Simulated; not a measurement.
# How long does B2PLYP take for Ti3Si2?

Ti3Si2 has 5 atoms, and is taken here as neutral and with spin multiplicity 5, which need not be its ground state. A run at the B2PLYP/def2-TZVP level (209 basis functions) needed 3.7 min, on 4 threads of an Arm Neoverse V1, building on an earlier run. Every run below took under five minutes.

Neighbour distances: Ti–Ti 2.47 Å, Ti–Si 2.48 Å. Single points, computed with an electronic-structure code. Settings: unrestricted; no search from other starts. Each one ran with 4 threads of an Arm Neoverse V1.
- PBE-D4 (def2-TZVP, 209 functions; started from an earlier run): 9.5 s; energy −3126.39447 hartree
- r²SCAN-D4 (def2-TZVP, 209 functions; started from an earlier run): 27 s; energy −3127.15833 hartree
- HF (STO-3G, 72 functions): 4.2 s; energy −3090.17791 hartree
- PBE0-D4 (def2-TZVP, 209 functions; started from an earlier run): 45 s; energy −3126.41682 hartree
- B2PLYP (def2-TZVP, 209 functions; 25 frozen orbitals; started from an earlier run): 3.7 min; energy −3126.49071 hartree

No ratio to PBE-D4/def2-TZVP is drawn for r²SCAN-D4/def2-TZVP, PBE0-D4/def2-TZVP or B2PLYP/def2-TZVP, because of a start from an earlier run. ⟨S²⟩ of the unrestricted determinant reaches 6.79, against 6.00 for a pure spin state.

The B2PLYP/def2-TZVP run was launched with `dft run in.yaml --threads 4 --pin off --events-out ev --progress --plain --max-ram 4787MiB`.

Each time is the wall time of a single run on a shared host, where other jobs can slow it. The times of the program are those of a development build of December 2026. The results hold for the settings shown, and need not be converged.
